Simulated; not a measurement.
# Timings for SiH2OBr: PBE, CCSD(T) and more

SiH2OBr has 5 atoms, and is taken here with a charge of +1 and with spin multiplicity 1. A run at the CCSD(T)/def2-TZVPP level (149 basis functions) took 26 s, on 2 threads of an Intel Xeon Platinum 8259CL (Cascade Lake). Every run below took under a minute.

Neighbour distances: Si–Br 2.09 Å, Si–O 1.49 Å. No bond of normal length joins SiOBr, H and H, which come within 0.78 Å. Single points, run with an electronic-structure code. Settings: def2-TZVPP (149 functions). Each run used 2 threads of an Intel Xeon Platinum 8259CL (Cascade Lake).

| Method | Energy (hartree) | Correlation energy (hartree) | HOMO–LUMO gap (eV) | Wall time | Notes |
| --- | --- | --- | --- | --- | --- |
| PBE-D4 | −2939.18077 | – | – | 2.1 s |  |
| r²SCAN-D4 | −2939.70818 | – | – | 2.9 s |  |
| B3LYP-D4 | −2939.83544 | – | – | 3.0 s |  |
| PBE0-D4 | −2939.28087 | – | 6.26 | 2.7 s |  |
| ωB97M-V | −2939.59342 | – | – | 7.0 s |  |
| CCSD(T) | −2937.75820 | −0.67443 | – | 26 s | 15 frozen orbitals |

With matching settings and hardware, r²SCAN-D4 took about 1.4 times as long as PBE-D4, ωB97M-V about 3.4 times and CCSD(T) about 13 times.

The CCSD(T) run was launched with `dft run in.yaml --threads 2 --pin off --events-out ev --progress --plain --max-ram 4352MiB`.

Each time is the wall time of a single run on a host shared with other jobs, which makes it rough. The program was a development build of December 2026, and later builds may differ in speed. Unless noted, its times include a search for a lower state from other starts. The results hold for the settings shown, and need not be converged.
